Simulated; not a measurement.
Timings for C3H6N2SSi: r²SCAN, CCSD(T) and more

C3H6N2SSi (SMILES [SiH3]c1[nH]ncc1S) has 13 atoms, and is taken here as neutral and with spin multiplicity 1. A run at the CCSD(T)/def2-SVP level (136 basis functions) needed 12 s, on 2 threads of an Intel Xeon 6975P-C (Granite Rapids).

Neighbour distances include: C–S 1.77 Å, Si–C 1.87 Å, N–N 1.34 Å, C–N 1.33 to 1.36 Å. Single points, run with an electronic-structure code. Each one ran with 2 threads of an Intel Xeon 6975P-C (Granite Rapids).

Method   Basis                       Energy (hartree)  Correlation energy (hartree)  Wall time  Notes
MP2      def2-TZVPP (323 functions)  −913.71279        −1.18319                      11 s       15 frozen orbitals
CCSD(T)  def2-SVP (136 functions)    −913.08054        −1.04561                      12 s       15 frozen orbitals

No ratio is drawn from the two times, since the runs differ in settings.

Another geometry was used too. Neighbour distances include: C–S 1.76 Å, Si–C 1.87 Å, N–N 1.32 Å, C–N 1.32 to 1.36 Å. Single point, computed with an electronic-structure code. Settings: def2-SVP (136 functions); no search from other starts. r²SCAN-D4 took 1.6 s on 2 threads of an Intel Xeon 6975P-C (Granite Rapids). Result: energy −914.52743 hartree, HOMO–LUMO gap 4.47 eV.

The CCSD(T)/def2-SVP run was launched with:
    dft run input.yaml --threads 2 --pin off --max-ram 5220MiB --events-out events.jsonl --progress --plain --runs-dir runs

Times are wall-clock times, each measured once on a host shared with other jobs, which makes it rough. The times of the program are those of a development build of December 2026. Unless noted, its times include a search for a lower state from other starts. Results belong to these settings; their convergence is not shown here.
